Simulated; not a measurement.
# The cost of calculations on Co3S2

Co3S2 has 5 atoms, and is taken here with a charge of +1 and with spin multiplicity 3, which need not be its ground state. A run at the CCSD(T)/def2-SVP level (129 basis functions) took 4.9 min, on 4 threads of an Arm Neoverse V1, building on an earlier run.

Neighbour distances: Co–Co 2.35 to 2.56 Å, Co–S 2.23 to 2.30 Å. Single points, run with an electronic-structure code. Settings: unrestricted; no search from other starts. Hardware for each run: 4 threads of an Arm Neoverse V1.

| Method | Basis | Energy (hartree) | Correlation energy (hartree) | Wall time | Notes |
| --- | --- | --- | --- | --- | --- |
| PBE-D4 | def2-TZVP (209 functions) | −4943.64795 | – | 33 s | started from an earlier run |
| revPBE-D4 | def2-TZVP (209 functions) | −4944.26001 | – | 32 s | started from an earlier run |
| r²SCAN-D4 | def2-TZVP (209 functions) | −4944.57366 | – | 90 s | started from an earlier run |
| HF | STO-3G (72 functions) | −4885.36572 | – | 11 s |  |
| PBE0-D4 | def2-TZVP (209 functions) | −4943.67146 | – | 1.8 min | started from an earlier run |
| PBE-QIDH | def2-TZVP (209 functions) | −4942.93282 | – | 2.6 min | 25 frozen orbitals; started from an earlier run |
| MP2 | def2-TZVP (209 functions) | −4940.99930 | −1.86550 | 61 s | 25 frozen orbitals; started from an earlier run |
| CCSD(T) | def2-SVP (129 functions) | −4939.56811 | −1.26553 | 4.9 min | 25 frozen orbitals; started from an earlier run |

No ratio to PBE-D4/def2-TZVP is drawn for the higher levels, because of different settings or a start from an earlier run. ⟨S²⟩ of the unrestricted determinant reaches 8.48, against 2.00 for a pure spin state. The T1 diagnostic reaches 0.055, so coupled cluster is less dependable here than usual.

The CCSD(T)/def2-SVP run was launched with `dft run in.yaml --threads 4 --pin off --events-out ev --progress --plain --max-ram 4787MiB`.

Times are wall-clock times, each measured once on a shared host, where other jobs can slow it. The program was a development build of December 2026, and later builds may differ in speed. The results hold for the settings shown, and need not be converged.
